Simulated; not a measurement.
# The cost of calculations on BAsNH7

BAsNH7 has 10 atoms, and is taken here as neutral and with spin multiplicity 1. A run at the CCSD(T)/def2-TZVPP level (208 basis functions) finished in 52 s, on 4 threads of an Arm Neoverse V2. Every run below took under a minute.

Neighbour distances include: B–As 2.07 Å, B–N 1.62 Å, As–H 1.53 Å, N–H 1.02 Å. The geometry need not be a minimum. Single points, run with an electronic-structure code. Hardware for each run: 4 threads of an Arm Neoverse V2.

| Method | Basis | Energy (hartree) | Correlation energy (hartree) | HOMO–LUMO gap (eV) | Wall time | Notes |
| --- | --- | --- | --- | --- | --- | --- |
| BLYP-D4 | def2-TZVPP (208 functions) | −2319.74266 | – | – | 1.2 s |  |
| PBE-D4 | def2-TZVPP (208 functions) | −2319.27916 | – | – | 1.1 s |  |
| B97M-V | def2-TZVPP (208 functions) | −2319.32059 | – | – | 5.5 s |  |
| r²SCAN-D4 | def2-TZVPP (208 functions) | −2319.67256 | – | – | 2.3 s |  |
| HF | STO-3G (35 functions) | −2291.47513 | – | – | 0.10 s |  |
| B3LYP-D4 | def2-TZVPP (208 functions) | −2319.79832 | – | – | 1.6 s |  |
| PBE0-D4 | def2-TZVPP (208 functions) | −2319.36134 | – | 6.08 | 1.6 s |  |
| ωB97M-V | def2-TZVPP (208 functions) | −2319.54887 | – | – | 4.9 s |  |
| PBE-QIDH | def2-TZVPP (208 functions) | −2319.02463 | – | – | 2.9 s | 11 frozen orbitals |
| MP2 | def2-QZVPP (413 functions) | −2318.43640 | −0.94173 | – | 12 s | 11 frozen orbitals |
| RPA@PBE | def2-TZVPP (208 functions) | −2318.45844 | −1.05529 | – | 2.7 s | 11 frozen orbitals |
| CCSD(T) | def2-TZVPP (208 functions) | −2318.14053 | −0.69534 | – | 52 s | 11 frozen orbitals |

At the same numerical settings on the same kind of machine, PBE-QIDH/def2-TZVPP took about 2.6 times as long as PBE-D4/def2-TZVPP, RPA@PBE/def2-TZVPP about 2.5 times and CCSD(T)/def2-TZVPP about 47 times. No ratio to PBE-D4/def2-TZVPP is drawn for MP2/def2-QZVPP, since the runs differ in settings.

The CCSD(T)/def2-TZVPP run was launched with `dft run in.yaml --threads 4 --pin off --events-out ev --progress --plain --max-ram 9574MiB`.

Each time is the wall time of a single run on a host shared with other jobs, which makes it rough. The program was a development build of December 2026, and later builds may differ in speed. Unless noted, its times include a search for a lower state from other starts. The results hold for the settings shown, and need not be converged.
